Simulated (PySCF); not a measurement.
# How long does ωB97X take for ErH16O8?

ErH16O8 has 25 atoms, and is taken here with a charge of +3 and with spin multiplicity 1. A run at the ωB97X level (225 basis functions) took 3.7 min in PySCF, on 4 threads of an Arm Neoverse V1, building on an earlier run. Every run below took under five minutes.

Neighbour distances: Er–O 2.43 Å, O–H 0.97 Å. Single points with forces, computed with PySCF 2.14.0. Settings: Er lcecp-1-SVP with ECP57, O def2-SVP, H def2-SVP (225 functions); density fitting; 11 f electrons in the core, outside the multiplicity; started from an earlier run. Hardware for each run: 4 threads of an Arm Neoverse V1.

| Method | Energy (hartree) | HOMO–LUMO gap (eV) | Wall time |
| --- | --- | --- | --- |
| revPBE | −648.30611 | 5.68 | 58 s |
| TPSS | −648.51821 | 6.00 | 1.8 min |
| HF | −644.94489 | 16.83 | 2.3 min |
| ωB97X | −648.37128 | 13.20 | 3.7 min |

No ratio to revPBE is drawn for TPSS or ωB97X, because of a start from an earlier run.

The ωB97X run was launched with `OMP_NUM_THREADS=4 python run.py`.

Each time is the wall time of a single run on a host shared with other jobs, which makes it rough. The results hold for the settings shown, and need not be converged.
